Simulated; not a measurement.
# InGaH3F: results and run times by method

InGaH3F has 6 atoms, and is taken here as neutral and with spin multiplicity 1. A run at the r²SCAN-D4/def2-SVP level (87 basis functions) finished in 4.5 s, on 1 thread of an Arm Neoverse N1. Every run below took under ten seconds.

Neighbour distances: Ga–F 2.00 Å. No bond of normal length joins its 5 pieces, which come within 0.85 Å. Single points, run with an electronic-structure code. Hardware for each run: 1 thread of an Arm Neoverse N1.
- r²SCAN-D4 (def2-SVP, 87 functions; no search from other starts; core potential): 4.5 s; energy −2216.32931 hartree, HOMO–LUMO gap 3.35 eV
- HF (STO-3G, 53 functions): 9.6 s; energy −7683.30620 hartree

No cost ratio is given, since the runs differ in settings.

The r²SCAN-D4/def2-SVP run was launched with `dft run input.yaml --threads 1 --pin off --max-ram 2610MiB --events-out events.jsonl --progress --plain --runs-dir runs`.

Each time is the wall time of a single run on a host shared with other jobs, which makes it rough. The program was a development build of December 2026, and later builds may differ in speed. Unless noted, its times include a search for a lower state from other starts. The results hold for the settings shown, and need not be converged.
